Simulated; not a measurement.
# How long does CCSD(T) take for C3H2ClFN2?

C3H2ClFN2 (SMILES Fc1c[nH]c(Cl)n1) has 9 atoms, and is taken here as neutral and with spin multiplicity 1. A run at the CCSD(T)/def2-SVP level (112 basis functions) took 17 s, on 2 threads of an Intel Xeon at 2.7 GHz.

Neighbour distances include: C–Cl 1.72 Å, C–F 1.32 Å, C–N 1.31 to 1.39 Å, C–C 1.38 Å. Single points, run with an electronic-structure code. Each run used 2 threads of an Intel Xeon at 2.7 GHz.

| Method | Basis | Energy (hartree) | Correlation energy (hartree) | Wall time | Notes |
| --- | --- | --- | --- | --- | --- |
| MP2 | def2-TZVPP (256 functions) | −784.01900 | −1.29971 | 9.3 s | 11 frozen orbitals |
| CCSD(T) | def2-SVP (112 functions) | −783.27057 | −1.08954 | 17 s | 11 frozen orbitals |

No ratio is drawn from the two times, since the runs differ in settings.

Another geometry was used too. Neighbour distances include: C–Cl 1.69 Å, C–F 1.32 Å, C–N 1.30 to 1.37 Å, C–C 1.37 Å. Single point, computed with an electronic-structure code. Settings: def2-SVP (112 functions); no search from other starts. r²SCAN-D4 took 1.8 s on 2 threads of an Intel Xeon at 2.7 GHz. Result: energy −784.47526 hartree.

The CCSD(T)/def2-SVP run was launched with `dft run input.yaml --threads 2 --pin off --max-ram 4350MiB --events-out events.jsonl --progress --plain --runs-dir runs`.

Each time is the wall time of a single run on a shared host, where other jobs can slow it. The program was a development build of December 2026, and later builds may differ in speed. Unless noted, its times include a search for a lower state from other starts. Results belong to these settings; their convergence is not shown here.
